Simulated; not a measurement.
What PBEsol and HSE06 cost for Al10Si16P10

The system is an interface cell of composition Al10Si16P10. A run at the HSE06 level (36 atoms, 4×3×1 k mesh) took 4.5 min, on 7 threads of an Arm Neoverse V2.

Cell: 36 atoms, edges of 3.868, 5.470 and 34.682 Å, angles of 90°. Single point with forces, populations and analysis of states, computed with an electronic-structure code. Settings: plane waves to 420 eV with PAW; a 4×3×1 k mesh; no spin polarisation. HSE06 took 4.5 min on 7 threads of an Arm Neoverse V2. Result: gap 1.33 eV, largest force 0.034 eV/Å.

Another structure of this composition, at the start: 36 atoms, edges of 3.868, 5.470 and 34.627 Å, angles of 90°. Relaxation of the atoms and part of the cell, run with an electronic-structure code. Further output: populations. Settings: plane waves to 420 eV with PAW; a 6×4×1 k mesh; no spin polarisation. PBEsol took 86 s on 7 threads of an Arm Neoverse V2. Result: gap 0.63 eV.

The HSE06 run was launched with:
    dft run in.yaml --threads 7 --pin off --max-ram 26600MiB --runs-dir r --events-out ev --progress --plain

Times are wall-clock times, each measured once on a shared host, where other jobs can slow it. The times of the program are those of a development build of December 2026. Gaps lie between the cell's highest filled and lowest empty level on the k mesh. Results belong to these settings; their convergence is not shown here.
